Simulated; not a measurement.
# The cost of calculations on C4H12O2Si

C4H12O2Si (SMILES CCCO[SiH](C)O) has 19 atoms, and is taken here as neutral and with spin multiplicity 1. A run at the CCSD(T)/def2-SVP level (162 basis functions) needed 61 s, on 4 threads of an Arm Neoverse V1. Every run below took under five minutes.

Neighbour distances include: Si–O 1.67 Å, Si–C 1.86 Å, C–O 1.42 Å, C–C 1.52 to 1.53 Å. Single points, computed with an electronic-structure code. Hardware for each run: 4 threads of an Arm Neoverse V1.

| Method | Basis | Energy (hartree) | Correlation energy (hartree) | Wall time | Notes |
| --- | --- | --- | --- | --- | --- |
| MP2 | def2-TZVPP (396 functions) | −598.67286 | −1.30491 | 14 s | 11 frozen orbitals |
| CCSD(T) | def2-SVP (162 functions) | −598.04730 | −1.15184 | 61 s | 11 frozen orbitals |

No cost ratio is given, since the runs differ in settings.

Another geometry was used too. Neighbour distances include: Si–O 1.62 to 1.63 Å, Si–C 1.90 Å, C–O 1.40 Å, C–C 1.52 to 1.53 Å. Single point, run with an electronic-structure code. Settings: def2-SVP (162 functions); no search from other starts. r²SCAN-D4 took 2.5 s on 4 threads of an Arm Neoverse V1. Result: energy −599.15426 hartree.

The CCSD(T)/def2-SVP run was launched with `dft run input.yaml --threads 4 --pin off --max-ram 7830MiB --events-out events.jsonl --progress --plain --runs-dir runs`.

Times are wall-clock times, each measured once on a host shared with other jobs, which makes it rough. The times of the program are those of a development build of December 2026. Unless noted, its times include a search for a lower state from other starts. The results hold for the settings shown, and need not be converged.
